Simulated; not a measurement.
# Timings for TaSi3NH10O3: PBE, PBE0 and more

TaSi3NH10O3 has 18 atoms, and is taken here as neutral and with spin multiplicity 3, which need not be its ground state. A run at the PBE0-D4/def2-TZVP level (335 basis functions) finished in 11 s, on one NVIDIA H100 GPU and 2 threads of an AMD EPYC 7R13 (Zen 3). Every run below took under a minute.

Neighbour distances include: Ta–O 1.93 Å, Ta–N 1.79 Å, Si–O 1.69 Å, Si–H 1.50 to 1.51 Å. Single points, run with an electronic-structure code. Settings: def2-TZVP (335 functions); unrestricted; no search from other starts; core potential. Hardware for each run: one NVIDIA H100 GPU and 2 threads of an AMD EPYC 7R13 (Zen 3).

| Method | Energy (hartree) | Wall time | Notes |
| --- | --- | --- | --- |
| PBE-D4 | −1211.50744 | 14 s | started from an earlier run |
| r²SCAN-D4 | −1212.05179 | 14 s | started from an earlier run |
| PBE0-D4 | −1211.55177 | 11 s |  |

No ratio to PBE-D4 is drawn for r²SCAN-D4 or PBE0-D4, because of different settings or a start from an earlier run.

The PBE0-D4 run was launched with `dft run in.yaml --threads 2 --pin off --events-out ev --progress --plain --max-ram 32768MiB --backend cuda --devices 0, --max-vram 18GiB`.

Times are wall-clock times, each measured once on a host shared with other jobs, which makes it rough. Other jobs may have used the GPU too. The program was a development build of December 2026, and later builds may differ in speed. The results hold for the settings shown, and need not be converged.
